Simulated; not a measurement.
# What PBE and r²SCAN cost for GeH4Cl

GeH4Cl has 6 atoms, and is taken here as neutral and with spin multiplicity 2. A geometry optimisation at the r²SCAN-D4/def2-mTZVP level (70 basis functions) finished in 8.7 s, on 4 threads of an Arm Neoverse V2.

Neighbour distances at the start: Ge–Cl 2.20 Å, Ge–H 1.53 Å. No bond of normal length joins GeH3Cl and H, which come within 2.57 Å. Geometry optimisation, run with an electronic-structure code. Settings: def2-mTZVP (70 functions); unrestricted. r²SCAN-D4 took 8.7 s on 4 threads of an Arm Neoverse V2. Result: energy −2539.49788 hartree, dipole 2.24 D.

Neighbour distances at the start: Ge–Cl 2.21 Å, Ge–H 1.55 Å. No bond of normal length joins GeH3Cl and H, which come within 2.57 Å. Geometry optimisation, computed with an electronic-structure code. Settings: def2-SVP (70 functions); unrestricted. PBE took 5.3 s on 2 threads of an Intel Xeon 6975P-C (Granite Rapids). Result: energy −2538.60923 hartree, dipole 1.84 D.

The r²SCAN-D4/def2-mTZVP run was launched with `dft run input.yaml --threads 4 --pin off --max-ram 5120MiB --backend cpu --events-out ev --progress --plain --runs-dir out`.

Times are wall-clock times, each measured once on a host shared with other jobs, which makes it rough. The times of the program are those of a development build of December 2026. Unless noted, its times include a search for a lower state from other starts. Results belong to these settings; their convergence is not shown here.
